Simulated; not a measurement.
# HfSi6 at 3 levels of theory: results, times and hardware

HfSi6 has 7 atoms, and is taken here as neutral and with spin multiplicity 1. A run at the PBE0-D4/def2-TZVP level (262 basis functions) took 19 s, on 4 threads of an Arm Neoverse V2. Every run below took under a minute.

Neighbour distances: Hf–Si 2.62 to 2.72 Å, Si–Si 2.41 to 2.67 Å. Single points, run with an electronic-structure code. Settings: def2-TZVP (262 functions); no search from other starts; core potential. Each one ran with 4 threads of an Arm Neoverse V2.
- PBE-D4 (started from an earlier run): 5.5 s; energy −1784.15087 hartree
- r²SCAN-D4 (started from an earlier run): 39 s; energy −1784.82181 hartree, HOMO–LUMO gap 0.11 eV
- PBE0-D4: 19 s; energy −1784.24239 hartree, HOMO–LUMO gap 1.38 eV

No ratio to PBE-D4 is drawn for r²SCAN-D4 or PBE0-D4, because of different settings or a start from an earlier run.

The PBE0-D4 run was launched with `dft run in.yaml --threads 4 --pin off --events-out ev --progress --plain --max-ram 4787MiB`.

Times are wall-clock times, each measured once on a shared host, where other jobs can slow it. The times of the program are those of a development build of December 2026. The results hold for the settings shown, and need not be converged.
